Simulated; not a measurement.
# Timings for C3H5AlClN: r²SCAN, CCSD(T) and more

C3H5AlClN has 11 atoms, and is taken here as neutral and with spin multiplicity 1. A run at the CCSD(T)/def2-SVP level (117 basis functions) finished in 9.0 s, on 2 threads of an Intel Xeon Platinum 8375C (Ice Lake).

Neighbour distances include: Al–Cl 2.46 Å, C–Cl 1.91 Å, Al–C 1.96 to 1.99 Å, C–N 1.16 Å. Single points, computed with an electronic-structure code. Each one ran with 2 threads of an Intel Xeon Platinum 8375C (Ice Lake).

| Method | Basis | Energy (hartree) | Correlation energy (hartree) | Wall time | Notes |
| --- | --- | --- | --- | --- | --- |
| MP2 | def2-TZVPP (278 functions) | −873.41046 | −0.94637 | 7.8 s | 14 frozen orbitals |
| CCSD(T) | def2-SVP (117 functions) | −872.85688 | −0.83134 | 9.0 s | 14 frozen orbitals |

No cost ratio is given, since the runs differ in settings.

Another geometry was used too. Neighbour distances include: Al–Cl 2.22 Å, C–Cl 1.86 Å, Al–C 2.00 to 2.02 Å, C–N 1.15 Å. Single point, run with an electronic-structure code. Settings: def2-SVP (117 functions); no search from other starts. r²SCAN-D4 took 1.9 s on 2 threads of an Intel Xeon Platinum 8375C (Ice Lake). Result: energy −874.17898 hartree, HOMO–LUMO gap 5.69 eV.

The CCSD(T)/def2-SVP run was launched with `dft run input.yaml --threads 2 --pin off --max-ram 5220MiB --events-out events.jsonl --progress --plain --runs-dir runs`.

Times are wall-clock times, each measured once on a host shared with other jobs, which makes it rough. The times of the program are those of a development build of December 2026. Unless noted, its times include a search for a lower state from other starts. Results belong to these settings; their convergence is not shown here.
